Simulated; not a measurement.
# What BHLYP and PBE0 cost for CH8OSSi2

CH8OSSi2 has 13 atoms, and is taken here as neutral and with spin multiplicity 1. A geometry optimisation at the PBE0/def2-SVP level (122 basis functions) took 22 s, on 2 threads of an Intel Xeon 6975P-C (Granite Rapids). Every run below took under a minute.

Neighbour distances at the start include: Si–S 2.18 Å, Si–Si 2.30 Å, Si–O 1.67 Å, C–O 1.38 Å. Geometry optimisations, computed with an electronic-structure code. Settings: def2-SVP (122 functions).

| Method | Energy (hartree) | Dipole (D) | Wall time | Hardware |
| --- | --- | --- | --- | --- |
| BHLYP-D4 | −1094.92149 | 0.94 | 32 s | 2 threads, Intel Xeon Platinum 8488C (Sapphire Rapids) |
| PBE0 | −1094.45828 | 0.90 | 22 s | 2 threads, Intel Xeon 6975P-C (Granite Rapids) |

No cost ratio is given, since the runs differ in hardware.

The PBE0 run was launched with `dft run input.yaml --threads 2 --pin off --max-ram 3072MiB --backend cpu --events-out ev --progress --plain --runs-dir out`.

Each time is the wall time of a single run on a host shared with other jobs, which makes it rough. The program was a development build of December 2026, and later builds may differ in speed. Unless noted, its times include a search for a lower state from other starts. The results hold for the settings shown, and need not be converged.
